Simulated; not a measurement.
# What HF and r²SCAN cost for AlSiHClF2

AlSiHClF2 (SMILES [F][Al-]([F])([SiH])[Cl]) has 6 atoms, and is taken here with a charge of −1 and with spin multiplicity 1. A run at the r²SCAN-D4/def2-SVPD level (129 basis functions) needed 2.5 s, on 2 threads of an Intel Xeon Platinum 8375C (Ice Lake). Every run below took under ten seconds.

Neighbour distances: Al–Cl 2.17 Å, Al–Si 2.38 Å, Al–F 1.71 Å, Si–H 1.51 Å. Single points, computed with an electronic-structure code. Each run used 2 threads of an Intel Xeon Platinum 8375C (Ice Lake).

| Method | Basis | Energy (hartree) | HOMO–LUMO gap (eV) | Wall time | Notes |
| --- | --- | --- | --- | --- | --- |
| r²SCAN-D4 | def2-SVPD (129 functions) | −1192.04037 | 0.75 | 2.5 s | no search from other starts |
| HF | STO-3G (38 functions) | −1175.85351 | – | 0.30 s |  |

No ratio is drawn from the two times, since the runs differ in settings.

The r²SCAN-D4/def2-SVPD run was launched with `dft run input.yaml --threads 2 --pin off --max-ram 4350MiB --events-out events.jsonl --progress --plain --runs-dir runs`.

Times are wall-clock times, each measured once on a shared host, where other jobs can slow it. The times of the program are those of a development build of December 2026. Unless noted, its times include a search for a lower state from other starts. Results belong to these settings; their convergence is not shown here.
